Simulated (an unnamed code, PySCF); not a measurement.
Timings for CH2F: PBE, RPA@PBE and more

CH2F has 4 atoms, and is taken here as neutral and with spin multiplicity 4, which need not be its ground state. A run at the RPA@PBE/cc-pVTZ level (88 basis functions) took 11 s in the unnamed code, on one NVIDIA H100 GPU and 2 threads of an AMD EPYC 7R13 (Zen 3).

Neighbour distances: C–F 1.33 Å, C–H 1.08 Å. Single points, run with the unnamed code.

Method               Basis                   Energy (hartree)  Correlation energy (hartree)  Wall time  Hardware                                            Notes
LDA                  cc-pVDZ (38 functions)  −137.67706        –                             0.67 s     1 thread, Arm Neoverse V1                           unrestricted
PBE                  cc-pVDZ (38 functions)  −138.55564        –                             1.2 s      1 thread, Arm Neoverse V1                           unrestricted
r²SCAN               cc-pVDZ (38 functions)  −138.63738        –                             2.5 s      1 thread, Arm Neoverse V1                           unrestricted
HF                   cc-pVDZ (38 functions)  −138.00499        –                             0.85 s     1 thread, Arm Neoverse V1                           unrestricted
B3LYP                cc-pVDZ (38 functions)  −138.69263        –                             2.6 s      1 thread, Arm Neoverse V1                           unrestricted
HSE06                cc-pVDZ (38 functions)  −138.54099        –                             3.0 s      1 thread, Arm Neoverse V1                           unrestricted
ωB97M-V              cc-pVDZ (38 functions)  −138.62607        –                             10 s       1 thread, Arm Neoverse V1                           unrestricted
B2PLYP               cc-pVDZ (38 functions)  −138.56372        –                             4.1 s      1 thread, Arm Neoverse V1                           2 frozen orbitals; unrestricted
MP2                  6-31G (22 functions)    −138.11942        −0.15828                      0.30 s     1 thread, Arm Neoverse V1                           2 frozen orbitals; unrestricted
RPA@PBE              cc-pVDZ (38 functions)  −138.50055        −0.52225                      4.6 s      1 thread, Arm Neoverse V1                           2 frozen orbitals; unrestricted
RPA@PBE              cc-pVTZ (88 functions)  −138.70524        −0.67381                      11 s       1 × NVIDIA H100 + 2 threads, AMD EPYC 7R13 (Zen 3)  2 frozen orbitals; unrestricted
FIC-NEVPT4(SD)(5,5)  STO-3G (12 functions)   −136.15021        –                             0.66 s     1 thread, Arm Neoverse V1                           frozen core; restricted open-shell
CCSD(T)              6-31G (22 functions)    −138.15916        −0.19801                      0.63 s     1 thread, Arm Neoverse V1                           2 frozen orbitals; unrestricted; no search from other starts

No ratio to PBE/cc-pVDZ is drawn for the higher levels, because of different hardware or settings or searches for a lower state. The T1 diagnostic reaches 0.075, so coupled cluster is less dependable here than usual.

Neighbour distances: C–F 1.33 Å, C–H 1.08 Å. Single points, run with PySCF 2.14.0. Settings: STO-3G (12 functions); unrestricted. Each one ran with 1 thread of an Arm Neoverse V1.

Method   Energy (hartree)  Correlation energy (hartree)  Dipole (D)  Notes
PBE      −136.51919        –                             0.80
r²SCAN   −136.63198        –                             0.88
PBE0     −136.55023        –                             0.98
B2PLYP   −136.49417        –                             –           2 frozen orbitals
MP2      −136.13357        −0.02939                      –           2 frozen orbitals
CISD     −136.15069        −0.04652                      –           2 frozen orbitals
CCSD(T)  −136.15204        −0.04786                      –           2 frozen orbitals
CCSDT    −136.15251        −0.04833                      –           2 frozen orbitals

No ratio to PBE is drawn for the higher levels, because of a very short run. CCSDT lies 0.47 millihartree below CCSD(T).

The RPA@PBE/cc-pVTZ run was launched with:
    dft run in.yaml --threads 2 --pin off --events-out ev --progress --plain --max-ram 24576MiB --backend cuda --devices 0, --max-vram 18GiB

Times are wall-clock times, each measured once on a shared host, where other jobs can slow it. Other jobs may have used the GPU too. The unnamed code was a development build of December 2026, and later builds may differ in speed. Unless noted, its times include a search for a lower state from other starts. Results belong to these settings; their convergence is not shown here.
